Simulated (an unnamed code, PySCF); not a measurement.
# CH9BSSi: results and run times by method

CH9BSSi (SMILES [BH3-][S+](C)[SiH3]) has 13 atoms, and is taken here as neutral and with spin multiplicity 1. An NMR calculation at the PBE0/pcSseg-1 level (127 basis functions) finished in PySCF.

Neighbour distances include: Si–S 2.19 Å, C–S 1.82 Å, B–S 2.00 Å, Si–H 1.45 to 1.46 Å. Single points, run with the unnamed code. Each run used 2 threads of an Intel Xeon at 2.5 GHz (Skylake/Cascade Lake).

| Method | Basis | Energy (hartree) | Wall time | Notes |
| --- | --- | --- | --- | --- |
| r²SCAN-D4 | def2-SVP (109 functions) | −755.67261 | 3.6 s | no search from other starts |
| HF | STO-3G (37 functions) | −745.81859 | 0.52 s |  |

No cost ratio is given, since the runs differ in settings.

Neighbour distances include: Si–S 2.19 Å, C–S 1.82 Å, B–S 2.00 Å, Si–H 1.45 to 1.46 Å. NMR calculation with field gradients, computed with PySCF 2.14.0 (with in-house routines). Settings: pcSseg-1 (127 functions); density fitting; PBE0. Result: mean C shielding 160.5 ppm, mean H shielding 28.86 ppm, HOMO–LUMO gap 7.29 eV.

The r²SCAN-D4/def2-SVP run was launched with `dft run input.yaml --threads 2 --pin off --max-ram 4350MiB --events-out events.jsonl --progress --plain --runs-dir runs`.

Times are wall-clock times, each measured once on a shared host, where other jobs can slow it. The times of the unnamed code are those of a development build of December 2026. Unless noted, its times include a search for a lower state from other starts. The results hold for the settings shown, and need not be converged.
